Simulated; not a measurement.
# Timings for C2HFO2: LDA, CCSD(T) and more

C2HFO2 (SMILES O=C=C(O)F) has 6 atoms, and is taken here as neutral and with spin multiplicity 1. A run at the CCSD(T)/def2-TZVPP level (169 basis functions) needed 65 s, on 2 threads of an Arm Neoverse V1. Every run below took under five minutes.

Neighbour distances: C–F 1.34 Å, C–O 1.16 to 1.34 Å, C–C 1.31 Å, O–H 0.97 Å. Single points, run with an electronic-structure code. Each run used 2 threads of an Arm Neoverse V1.

| Method | Basis | Energy (hartree) | Correlation energy (hartree) | HOMO–LUMO gap (eV) | Dipole (D) | Wall time | Notes |
| --- | --- | --- | --- | --- | --- | --- | --- |
| LDA | def2-TZVPP (169 functions) | −324.78793 | – | 2.05 | – | 1.0 s |  |
| BLYP-D4 | def2-TZVPP (169 functions) | −327.13761 | – | 2.21 | – | 1.6 s |  |
| B97M-V | def2-TZVPP (169 functions) | −327.08659 | – | 2.88 | – | 8.0 s |  |
| r²SCAN-D4 | def2-TZVPP (169 functions) | −327.01271 | – | 2.60 | 2.01 | 4.1 s | also forces |
| HSE06-D4 | def2-TZVPP (169 functions) | −326.81275 | – | 3.86 | – | 2.5 s |  |
| PBE0-D4 | def2-TZVPP (169 functions) | −326.82705 | – | 4.66 | – | 2.3 s |  |
| r²SCAN0-D4 | def2-TZVPP (169 functions) | −326.95822 | – | 4.93 | – | 4.0 s |  |
| PBE-QIDH | def2-TZVPP (169 functions) | −326.76919 | – | – | – | 4.4 s | 5 frozen orbitals |
| MP2 | def2-QZVPP (315 functions) | −326.64283 | −1.08920 | – | – | 14 s | 5 frozen orbitals |
| RPA@PBE | def2-TZVPP (169 functions) | −326.99892 | −1.52343 | – | – | 4.0 s | 5 frozen orbitals |
| CCSD(T) | def2-TZVPP (169 functions) | −326.59377 | −1.05446 | – | – | 65 s | 5 frozen orbitals |

At the same numerical settings on the same kind of machine, PBE-QIDH/def2-TZVPP took about 4.4 times as long as LDA/def2-TZVPP, RPA@PBE/def2-TZVPP about 4.0 times and CCSD(T)/def2-TZVPP about 65 times. No ratio to LDA/def2-TZVPP is drawn for r²SCAN-D4/def2-TZVPP or MP2/def2-QZVPP, since the runs differ in settings.

The CCSD(T)/def2-TZVPP run was launched with `dft run in.yaml --threads 2 --pin off --events-out ev --progress --plain --max-ram 4352MiB`.

Times are wall-clock times, each measured once on a host shared with other jobs, which makes it rough. The program was a development build of December 2026, and later builds may differ in speed. Unless noted, its times include a search for a lower state from other starts. Results belong to these settings; their convergence is not shown here.
